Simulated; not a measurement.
C2HAlGa: results and run times by method

C2HAlGa (SMILES [C-]1=[C-][Ga+][AlH]1) has 5 atoms, and is taken here with a charge of −1 and with spin multiplicity 1. A run at the r²SCAN-D4/def2-SVPD level (110 basis functions) took 3.6 s, on 2 threads of an Intel Xeon at 2.5 GHz (Skylake/Cascade Lake). Every run below took under ten seconds.

Neighbour distances include: Ga–Al 2.65 Å, Ga–C 2.04 Å, Al–C 2.00 Å, C–C 1.28 Å. Single points, computed with an electronic-structure code. Each run used 2 threads of an Intel Xeon at 2.5 GHz (Skylake/Cascade Lake).

Method     Basis                      Energy (hartree)  Wall time  Notes
r²SCAN-D4  def2-SVPD (110 functions)  −2243.57827       3.6 s      no search from other starts
HF         STO-3G (38 functions)      −2214.93748       3.6 s

No ratio is drawn from the two times, since the runs differ in settings.

The r²SCAN-D4/def2-SVPD run was launched with:
    dft run input.yaml --threads 2 --pin off --max-ram 4350MiB --events-out events.jsonl --progress --plain --runs-dir runs

Times are wall-clock times, each measured once on a shared host, where other jobs can slow it. The times of the program are those of a development build of December 2026. Unless noted, its times include a search for a lower state from other starts. The results hold for the settings shown, and need not be converged.
